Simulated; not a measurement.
# TlNH4Cl4 at 2 levels of theory: results, times and hardware

The system is a crystal of composition TlNH4Cl4. A run at the r²SCAN level (20 atoms, 6×6×6 k mesh) finished in 2.5 min, on 1 thread of an Arm Neoverse V2.

Cell: 20 atoms, space group I4_1/a, edges of 9.270 Å, angles of 135.6°, 135.6° and 64.6°, 19.23 Å³ per atom. Single points with forces, stress, populations and field gradients, computed with an electronic-structure code. Settings: a 6×6×6 k mesh. Hardware for each run: 1 thread of an Arm Neoverse V2.
- PBE+SOC (plane waves to 420 eV with fully relativistic PAW; noncollinear spin): 11 min; gap 2.27 eV, pressure 0.9 GPa, largest force 0.058 eV/Å
- r²SCAN (plane waves to 500 eV with PAW; no spin polarisation): 2.5 min; gap 2.65 eV, pressure −0.6 GPa, largest force 0.382 eV/Å

No ratio is drawn from the two times, since the runs differ in settings.

The r²SCAN run was launched with `dft run input.yaml --threads 1 --pin off --max-ram 3072MiB --backend cpu --events-out ev --progress --plain --runs-dir out`.

Each time is the wall time of a single run on a shared host, where other jobs can slow it. The program was a development build of December 2026, and later builds may differ in speed. With spin, its times can include a search for a lower state. Gaps are read on the k mesh, which can miss the band edges. Results belong to these settings; their convergence is not shown here.
